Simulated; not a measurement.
# The cost of calculations on AlB2H5

AlB2H5 (SMILES [BH2][AlH][BH2]) has 8 atoms, and is taken here as neutral and with spin multiplicity 1. A run at the CCSD(T)/def2-TZVPP level (174 basis functions) needed 12 s, on 2 threads of an Arm Neoverse V2. Every run below took under a minute.

Neighbour distances: Al–B 2.12 Å, Al–H 1.60 Å, B–H 1.20 Å. Single points, run with an electronic-structure code. Settings: def2-TZVPP (174 functions). Each run used 2 threads of an Arm Neoverse V2.
- PBE-D4: 1.1 s; energy −294.80705 hartree
- r²SCAN-D4: 2.3 s; energy −294.97315 hartree
- B3LYP-D4: 1.6 s; energy −295.09345 hartree
- PBE0-D4: 1.4 s; energy −294.85037 hartree, HOMO–LUMO gap 4.50 eV
- ωB97M-V: 5.0 s; energy −294.98125 hartree
- CCSD(T) (7 frozen orbitals): 12 s; energy −294.46017 hartree, correlation energy −0.33540 hartree

On like hardware and at like settings, r²SCAN-D4 took about 2.1 times as long as PBE-D4, ωB97M-V about 4.5 times and CCSD(T) about 10 times.

The CCSD(T) run was launched with `dft run in.yaml --threads 2 --pin off --events-out ev --progress --plain --max-ram 4352MiB`.

Each time is the wall time of a single run on a host shared with other jobs, which makes it rough. The program was a development build of December 2026, and later builds may differ in speed. Unless noted, its times include a search for a lower state from other starts. Results belong to these settings; their convergence is not shown here.
